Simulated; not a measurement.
How long does CCSD(T) take for CBFTe?

CBFTe (SMILES FB=C=[Te]) has 4 atoms, and is taken here as neutral and with spin multiplicity 1. A run at the CCSD(T)/def2-TZVPP level (143 basis functions) needed 25 s, on 1 thread of an Arm Neoverse V1. Every run below took under a minute.

Neighbour distances: C–Te 1.96 Å, B–F 1.30 Å, B–C 1.36 Å. Single points, computed with an electronic-structure code. Hardware for each run: 1 thread of an Arm Neoverse V1.

Method     Basis                    Energy (hartree)  Wall time  Notes
r²SCAN-D4  def2-SVP (68 functions)  −430.63595        2.8 s      no search from other starts; core potential
HF         STO-3G (42 functions)    −6706.83881       1.3 s

No ratio is drawn from the two times, since the runs differ in settings.

Another geometry was used too. Neighbour distances: C–Te 1.94 Å, B–F 1.30 Å, B–C 1.38 Å. Single point, computed with an electronic-structure code. Settings: def2-TZVPP (143 functions); core potential. CCSD(T) (7 frozen orbitals) took 25 s on 1 thread of an Arm Neoverse V1. Result: energy −429.94000 hartree, correlation energy −0.95920 hartree.

Neighbour distances: C–Te 1.94 Å, B–F 1.30 Å, B–C 1.38 Å. Single point, run with an electronic-structure code. Settings: def2-TZVPD (173 functions); core potential. PBE0 took 9.9 s on 1 thread of an Arm Neoverse V1. Result: energy −430.64947 hartree.

The CCSD(T)/def2-TZVPP run was launched with:
    dft run input.yaml --threads 1 --pin off --max-ram 2610MiB --events-out events.jsonl --progress --plain --runs-dir runs

Each time is the wall time of a single run on a host shared with other jobs, which makes it rough. The program was a development build of December 2026, and later builds may differ in speed. Unless noted, its times include a search for a lower state from other starts. Results belong to these settings; their convergence is not shown here.
